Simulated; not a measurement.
# CH3LiS at 2 levels of theory: results, times and hardware

CH3LiS has 6 atoms, and is taken here as neutral and with spin multiplicity 1. A run at the r²SCAN-D4/def2-SVP level (56 basis functions) needed 4.5 s, on 1 thread of an AMD EPYC (Zen 3). Every run below took under ten seconds.

Neighbour distances include: C–S 1.60 Å, Li–S 2.39 Å, Li–C 2.43 Å, C–H 1.08 to 1.09 Å. Single points, computed with an electronic-structure code. Hardware for each run: 1 thread of an AMD EPYC (Zen 3).

| Method | Basis | Energy (hartree) | Wall time | Notes |
| --- | --- | --- | --- | --- |
| r²SCAN-D4 | def2-SVP (56 functions) | −445.31710 | 4.5 s | no search from other starts |
| HF | STO-3G (22 functions) | −439.59577 | 0.34 s |  |

No ratio is drawn from the two times, since the runs differ in settings.

The r²SCAN-D4/def2-SVP run was launched with `dft run input.yaml --threads 1 --pin off --max-ram 2610MiB --events-out events.jsonl --progress --plain --runs-dir runs`.

Times are wall-clock times, each measured once on a host shared with other jobs, which makes it rough. The times of the program are those of a development build of December 2026. Unless noted, its times include a search for a lower state from other starts. The results hold for the settings shown, and need not be converged.
